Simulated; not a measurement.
# How long does PBE0 take for C6H14N2Si?

C6H14N2Si has 23 atoms, and is taken here with a charge of −1 and with spin multiplicity 2. A run at the PBE0-D4/def2-TZVP level (369 basis functions) needed 37 s, on 4 threads of an Arm Neoverse V2. Every run below took under five minutes.

Neighbour distances include: Si–N 1.74 Å, Si–C 1.89 Å, C–N 1.45 Å, C–C 1.35 Å. Single points, run with an electronic-structure code. Settings: def2-TZVP (369 functions); unrestricted; no search from other starts. Hardware for each run: 4 threads of an Arm Neoverse V2.

| Method | Energy (hartree) | Wall time | Notes |
| --- | --- | --- | --- |
| PBE-D4 | −635.58286 | 14 s | started from an earlier run |
| HF | −633.24858 | 1.9 min | started from an earlier run |
| PBE0-D4 | −635.63864 | 37 s |  |

No ratio to PBE-D4 is drawn for PBE0-D4, since the runs differ in settings. The highest filled level lies above zero in at least one run, where the extra charge is then held only by the finite basis.

The PBE0-D4 run was launched with `dft run in.yaml --threads 4 --pin off --events-out ev --progress --plain --max-ram 6963MiB`.

Times are wall-clock times, each measured once on a shared host, where other jobs can slow it. The times of the program are those of a development build of December 2026. Results belong to these settings; their convergence is not shown here.
